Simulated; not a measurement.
# The cost of calculations on W16

The system is a slab of composition W16. A run at the r²SCAN level (16 atoms, 5×6×1 k mesh) finished in 29 s, on one NVIDIA H100 GPU and 2 threads of an AMD EPYC 7R13 (Zen 3).

Cell: 16 atoms, edges of 6.320, 5.473 and 23.203 Å, angles of 90°, 90° and 54.7°. Single points with forces, computed with an electronic-structure code. Settings: a 5×6×1 k mesh; no spin polarisation. Each one ran with one NVIDIA H100 GPU and 2 threads of an AMD EPYC 7R13 (Zen 3).
- PBE (plane waves to 420 eV with PAW): 34 s; no gap, largest force 0.595 eV/Å
- revPBE-D3(BJ) (plane waves to 420 eV with PAW): 25 s; no gap, largest force 0.527 eV/Å
- r²SCAN (plane waves to 500 eV with PAW): 29 s; no gap, largest force 0.673 eV/Å

No ratio to PBE is drawn for r²SCAN, since the runs differ in settings. The forces show that the atoms are well away from equilibrium.

Times are wall-clock times, each measured once on a host shared with other jobs, which makes it rough. Other jobs may have used the GPU too. The times of the program are those of a development build of December 2026. Results belong to these settings; their convergence is not shown here.
